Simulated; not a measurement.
# Timings for LiGa31Sb32: PBEsol and HSE06

The system is a supercell of composition LiGa31Sb32 with a charge of +1 per cell. A run at the HSE06 level (64 atoms, 1×1×1 shifted k mesh) needed 3.7 min, on one NVIDIA GB300 GPU and 8 threads of an Arm Neoverse V2.

Cell: 64 atoms, edges of 12.227 Å, angles of 90°, 28.56 Å³ per atom. Single point with forces, populations and analysis of states, run with an electronic-structure code. Settings: plane waves to 420 eV with PAW; a 1×1×1 shifted k mesh; spin-polarised; symmetry off. HSE06 took 3.7 min on one NVIDIA GB300 GPU and 8 threads of an Arm Neoverse V2. Result: largest force 0.144 eV/Å.

At one k point in this cell, the results of HSE06 may be off.

Starting cell: 64 atoms, edges of 12.227 Å, angles of 90°, 28.56 Å³ per atom. Its atoms' positions may differ from those above. Relaxation of the atoms, run with an electronic-structure code. Further output: populations. Settings: plane waves to 420 eV with PAW; a 1×1×1 shifted k mesh; spin-polarised; symmetry off. PBEsol took 19 s on one NVIDIA GB300 GPU and 8 threads of an Arm Neoverse V2. Result: no gap, net moment 0.65 μB.

The HSE06 run was launched with `dft run in.yaml --threads 8 --pin off --max-ram 118750MiB --runs-dir r --events-out ev --progress --plain --backend cuda --devices 0,`.

Times are wall-clock times, each measured once on a host shared with other jobs, which makes it rough. Other jobs may have used the GPU too. The times of the program are those of a development build of December 2026. With spin, its times can include a search for a lower state. The 1×1×1 mesh is coarse, and a denser one would cost more. Results belong to these settings; their convergence is not shown here.
